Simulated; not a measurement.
SnPH5OCl2 at 2 levels of theory: results, times and hardware

SnPH5OCl2 has 10 atoms, and is taken here as neutral and with spin multiplicity 1. A geometry optimisation at the PBE0/def2-SVP level (119 basis functions) finished in 31 s, on 4 threads of an AMD EPYC 9R45 (Zen 5). Every run below took under five minutes.

Neighbour distances at the start include: Sn–Cl 2.36 Å, Sn–P 2.47 Å, Sn–H 1.69 Å, P–H 1.43 Å. No bond of normal length joins SnPH3Cl2 and H2O, which come within 2.62 Å. Geometry optimisation, run with an electronic-structure code. Settings: def2-SVP (119 functions); core potential. PBE0 took 31 s on 4 threads of an AMD EPYC 9R45 (Zen 5). Result: energy −1553.41335 hartree, dipole 4.57 D.

Neighbour distances at the start include: Sn–Cl 2.36 to 2.37 Å, Sn–P 2.47 Å, Sn–H 1.69 Å, P–H 1.41 Å. No bond of normal length joins SnPH3Cl2 and H2O, which come within 2.63 Å. Geometry optimisation, computed with an electronic-structure code. Settings: def2-SVP (119 functions); core potential. HF took 93 s on 2 threads of an Arm Neoverse V1. Result: energy −1550.50394 hartree, dipole 5.38 D.

The PBE0 run was launched with:
    dft run input.yaml --threads 4 --pin off --max-ram 5120MiB --backend cpu --events-out ev --progress --plain --runs-dir out

Each time is the wall time of a single run on a shared host, where other jobs can slow it. The times of the program are those of a development build of December 2026. Unless noted, its times include a search for a lower state from other starts. The results hold for the settings shown, and need not be converged.
